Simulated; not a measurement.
# The cost of calculations on GeSi2H5F

GeSi2H5F (SMILES [F][Ge][SiH2][SiH3]) has 9 atoms, and is taken here as neutral and with spin multiplicity 1. A run at the CCSD(T)/def2-SVP level (107 basis functions) needed 12 s, on 2 threads of an Intel Xeon Platinum 8259CL (Cascade Lake). Every run below took under a minute.

Neighbour distances: Ge–Si 2.49 Å, Ge–F 1.80 Å, Si–Si 2.34 Å, Si–H 1.49 to 1.50 Å. Single points, computed with an electronic-structure code. Each run used 2 threads of an Intel Xeon Platinum 8259CL (Cascade Lake).
- MP2 (def2-TZVPP, 233 functions; 20 frozen orbitals): 9.3 s; energy −2756.38497 hartree, correlation energy −0.72987 hartree
- CCSD(T) (def2-SVP, 107 functions; 20 frozen orbitals): 12 s; energy −2755.71400 hartree, correlation energy −0.65874 hartree

No cost ratio is given, since the runs differ in settings.

Another geometry was used too. Neighbour distances: Ge–Si 2.46 Å, Ge–F 1.83 Å, Si–Si 2.33 Å, Si–H 1.46 to 1.48 Å. Single point, computed with an electronic-structure code. Settings: def2-SVP (107 functions); no search from other starts. r²SCAN-D4 took 2.8 s on 2 threads of an Intel Xeon Platinum 8259CL (Cascade Lake). Result: energy −2758.21098 hartree, HOMO–LUMO gap 1.98 eV.

The CCSD(T)/def2-SVP run was launched with `dft run input.yaml --threads 2 --pin off --max-ram 4350MiB --events-out events.jsonl --progress --plain --runs-dir runs`.

Times are wall-clock times, each measured once on a shared host, where other jobs can slow it. The program was a development build of December 2026, and later builds may differ in speed. Unless noted, its times include a search for a lower state from other starts. Results belong to these settings; their convergence is not shown here.
